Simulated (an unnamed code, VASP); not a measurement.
# The cost of calculations on Tl3PS4

The system is a periodic cell of composition Tl3PS4. A run at the r²SCAN level (32 atoms, 3×3×3 k mesh) took 4.8 min in VASP, on one NVIDIA H100 GPU and 4 MPI ranks on an AMD EPYC 7R13 (Zen 3).

Cell: 32 atoms, space group Pnma, edges of 8.733, 10.849 and 8.959 Å, angles of 90°, 26.53 Å³ per atom. Single point with forces, stress and field gradients, computed with VASP 6.6.1. Settings: plane waves to 440 eV with PAW (P, S, Tl_d); a 3×3×3 k mesh; no spin polarisation. r²SCAN took 4.8 min on one NVIDIA H100 GPU and 4 MPI ranks on an AMD EPYC 7R13 (Zen 3). Result: gap 2.23 eV, pressure 0.3 GPa, largest force 0.345 eV/Å.

The time of r²SCAN includes a first step with PBE, which took 2.4 min. A busy host probably lengthened the run of r²SCAN.

Starting cell: 32 atoms, space group Pnma, edges of 8.733, 10.849 and 8.959 Å, angles of 90°, 26.53 Å³ per atom. Relaxation of the atoms, computed with the unnamed code. Further output: populations and field gradients. Settings: plane waves to 420 eV with PAW; a 3×3×3 k mesh; no spin polarisation. PBE result: gap 1.93 eV.

Each step of the r²SCAN run was launched with `mpirun -np 4 vasp_std > vasp.out`.

Each time is the wall time of a single run on a host shared with other jobs, which makes it rough. Other jobs may have used the GPU too. The unnamed code was a development build of December 2026. Gaps are read on the k mesh, which can miss the band edges. The results hold for the settings shown, and need not be converged.
